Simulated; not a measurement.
Timings for PrTe: PBEsol and r²SCAN

The system is a crystal of composition PrTe. A run at the r²SCAN+U level (4 atoms, 5×5×3 k mesh) needed 35 s, on 2 threads of an AMD EPYC 9R45 (Zen 5). Every run below took under a minute.

Cell: 4 atoms, space group P-6m2, edges of 4.208, 4.208 and 8.213 Å, angles of 90°, 90° and 120°, 31.49 Å³ per atom. Single points with forces and stress, run with an electronic-structure code. Settings: a 5×5×3 k mesh; spin-polarised. Hardware for each run: 2 threads of an AMD EPYC 9R45 (Zen 5).

Method    Basis        Gap (eV)  Pressure (GPa)  Wall time  Notes
PBEsol+U  PAW, 420 eV  0.15      0.3             58 s       U = 5 eV on Pr
r²SCAN+U  PAW, 500 eV  none      11.0            35 s       U = 6 eV on Pr

No ratio is drawn from the two times, since the runs differ in settings.

The r²SCAN+U run was launched with:
    dft run input.yaml --threads 2 --pin off --max-ram 5632MiB --backend cpu --events-out ev --progress --plain --runs-dir out

Times are wall-clock times, each measured once on a shared host, where other jobs can slow it. The times of the program are those of a development build of December 2026. With spin, its times can include a search for a lower state. Gaps are read on the k mesh, which can miss the band edges. Some runs may not have reached the lowest state. The results hold for the settings shown, and need not be converged.
